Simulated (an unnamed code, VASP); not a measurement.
# Cd6In6As6S6 at 3 levels of theory: results, times and hardware

The system is an interface cell of composition Cd6In6As6S6. A run at the HSE06 level (24 atoms, 6×4×1 k mesh) needed 11 min in the unnamed code, on 6 threads of an Intel Xeon Platinum 8259CL (Cascade Lake).

Cell: 24 atoms, edges of 4.122, 6.717 and 22.193 Å, angles of 90°. Single points, run with the unnamed code. Settings: no spin polarisation. Each one ran with 6 threads of an Intel Xeon Platinum 8259CL (Cascade Lake).

| Method | Basis | k mesh | Gap (eV) | Largest force (eV/Å) | Wall time | Notes |
| --- | --- | --- | --- | --- | --- | --- |
| r²SCAN | PAW (an earlier set), 500 eV | 6×4×2 | 0.36 | 0.081 | 1.8 min | also forces |
| HSE06 | PAW (an earlier set), 420 eV | 6×4×1 | 0.68 | – | 11 min | also fields on a grid |

No ratio is drawn from the two times, since the runs differ in settings.

The cell is the same as above. Single point with forces, stress and fields on a grid, run with VASP 6.6.1. Settings: plane waves to 400 eV with PAW (As, Cd, In_d, S); a 6×4×2 k mesh; no spin polarisation. PBEsol result: no gap, largest force 0.034 eV/Å.

The HSE06 run was launched with `dft run input.yaml --threads 6 --pin off --max-ram 17408MiB --backend cpu --events-out ev --progress --plain --runs-dir out`.

Times are wall-clock times, each measured once on a host shared with other jobs, which makes it rough. The times of the unnamed code are those of a development build of December 2026. Gaps lie between the cell's highest filled and lowest empty level on the k mesh. The results hold for the settings shown, and need not be converged.
